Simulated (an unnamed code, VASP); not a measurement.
The cost of calculations on Ge

The system is a periodic cell of composition Ge. A run at the PBE0 level (32 atoms, 1×1×1 k mesh) took 8.2 min in VASP, on one NVIDIA H100 GPU and 4 MPI ranks on an AMD EPYC 7R13 (Zen 3).

Cell: 32 atoms, space group Fd-3m, edges of 9.824 Å, angles of 109.5°, 22.81 Å³ per atom. Single points, run with VASP 6.6.1. Settings: no spin polarisation.

Method  Basis               k mesh         Gap (eV)  Pressure (GPa)  Wall time  Hardware                                               Notes
PBE     PAW (Ge_d), 500 eV  2×2×2 shifted  1.46      2.9             11 min     1 MPI rank, Intel Xeon                                 also fields on a grid
r²SCAN  PAW (Ge_d), 550 eV  1×1×1 shifted  1.83      0.2             27 min     1 MPI rank, Intel Xeon Platinum 8259CL (Cascade Lake)  also fields on a grid
PBE0    PAW (Ge_d), 410 eV  1×1×1          1.80      −0.3            8.2 min    1 × NVIDIA H100 + 4 MPI ranks, AMD EPYC 7R13 (Zen 3)   PRECFOCK = Fast

No ratio to PBE is drawn for r²SCAN or PBE0, since the runs differ in hardware and settings. The times of r²SCAN and PBE0 include a first step with PBE, which took 7.3 min and 96 s. A busy host probably lengthened the run of PBE0.

The cell is the same as above. Single points with forces and stress, run with the unnamed code. Settings: no spin polarisation.

Method  Basis                         k mesh         Gap (eV)  Pressure (GPa)  Hardware
PBE     PAW (an earlier set), 420 eV  2×2×2 shifted  1.45      3.0             8 threads, Intel Xeon Platinum 8259CL (Cascade Lake)
r²SCAN  PAW (an earlier set), 500 eV  1×1×1 shifted  1.85      0.1             8 threads, Intel Xeon Platinum 8259CL (Cascade Lake)
r²SCAN  PAW (an earlier set), 500 eV  1×1×1 shifted  1.85      0.1             1 × NVIDIA H100 + 2 threads, AMD EPYC 7R13 (Zen 3)

No ratio to PBE is drawn for r²SCAN (CPU) or r²SCAN (GPU), since the runs differ in hardware or settings.

Each step of the PBE0 run was launched with:
    mpirun -np 4 vasp_gam > vasp.out

Times are wall-clock times, each measured once on a shared host, where other jobs can slow it. Other jobs may have used the GPU too. The unnamed code was a development build of December 2026. Gaps are read on the k mesh, which can miss the band edges. The 1×1×1 mesh is coarse, and a denser one would cost more. Results belong to these settings; their convergence is not shown here.
